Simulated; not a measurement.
# How long does CCSD(T) take for MgSiH3Cl?

MgSiH3Cl has 6 atoms, and is taken here as neutral and with spin multiplicity 1. A run at the CCSD(T)/def2-TZVPP level (158 basis functions) took 16 s, on 2 threads of an Intel Xeon Platinum 8559C (Emerald Rapids). Every run below took under a minute.

Neighbour distances: Mg–Cl 2.19 Å, Mg–Si 2.56 Å, Si–H 1.49 Å. Single points, computed with an electronic-structure code. Each one ran with 2 threads of an Intel Xeon Platinum 8559C (Emerald Rapids).

| Method | Basis | Energy (hartree) | Correlation energy (hartree) | HOMO–LUMO gap (eV) | Wall time | Notes |
| --- | --- | --- | --- | --- | --- | --- |
| LDA | def2-TZVPP (158 functions) | −948.03493 | – | – | 0.70 s |  |
| PBE-D4 | def2-TZVPP (158 functions) | −951.19701 | – | – | 1.0 s |  |
| B97M-V | def2-TZVPP (158 functions) | −951.42750 | – | – | 4.2 s |  |
| r²SCAN-D4 | def2-TZVPP (158 functions) | −951.57942 | – | – | 1.7 s |  |
| B3LYP-D4 | def2-TZVPP (158 functions) | −951.73311 | – | – | 1.4 s |  |
| PBE0-D4 | def2-TZVPP (158 functions) | −951.28532 | – | 6.28 | 1.7 s |  |
| ωB97M-V | def2-TZVPP (158 functions) | −951.59759 | – | – | 3.9 s |  |
| B2PLYP | def2-TZVPP (158 functions) | −951.34477 | – | – | 2.7 s | 11 frozen orbitals |
| MP2 | def2-QZVPP (293 functions) | −950.50066 | −0.58349 | – | 8.5 s | 11 frozen orbitals |
| RPA@PBE | def2-TZVPP (158 functions) | −950.73569 | −0.88374 | – | 2.5 s | 11 frozen orbitals |
| CCSD(T) | def2-TZVPP (158 functions) | −950.46561 | −0.57907 | – | 16 s | 11 frozen orbitals |

On like hardware and at like settings, B2PLYP/def2-TZVPP took about 2.7 times as long as PBE-D4/def2-TZVPP, RPA@PBE/def2-TZVPP about 2.5 times and CCSD(T)/def2-TZVPP about 16 times. No ratio to PBE-D4/def2-TZVPP is drawn for MP2/def2-QZVPP, since the runs differ in settings.

The CCSD(T)/def2-TZVPP run was launched with `dft run in.yaml --threads 2 --pin off --events-out ev --progress --plain --max-ram 4352MiB`.

Times are wall-clock times, each measured once on a shared host, where other jobs can slow it. The times of the program are those of a development build of December 2026. Unless noted, its times include a search for a lower state from other starts. Results belong to these settings; their convergence is not shown here.
